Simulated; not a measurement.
# The cost of calculations on LiHf32O64

The system is a supercell of composition LiHf32O64 with a charge of +1 per cell. A run at the HSE06 level (97 atoms, 1×1×1 k mesh) finished in 20 s, on one NVIDIA H100 GPU and 4 threads of an AMD EPYC 7R13 (Zen 3).

Cell: 97 atoms, edges of 10.323, 10.425 and 10.705 Å, angles of 90°, 99.7° and 90°, 11.71 Å³ per atom. Single points with forces, run with an electronic-structure code. Settings: no spin polarisation. Each run used one NVIDIA H100 GPU and 4 threads of an AMD EPYC 7R13 (Zen 3).
- PBE (plane waves to 420 eV with PAW (an earlier set); 1×1×1 shifted mesh): 4.8 s; gap 4.29 eV, largest force 0.023 eV/Å
- r²SCAN (plane waves to 500 eV with PAW (an earlier set); 1×1×1 mesh): 4.2 s; gap 4.53 eV, largest force 0.120 eV/Å
- HSE06 (plane waves to 420 eV with PAW (an earlier set); 1×1×1 mesh): 20 s; gap 5.62 eV, largest force 0.205 eV/Å

No ratio to PBE is drawn for r²SCAN or HSE06, since the runs differ in settings.

Each time is the wall time of a single run on a host shared with other jobs, which makes it rough. Other jobs may have used the GPU too. The times of the program are those of a development build of December 2026. Gaps lie between the cell's highest filled and lowest empty level on the k mesh. The results hold for the settings shown, and need not be converged.
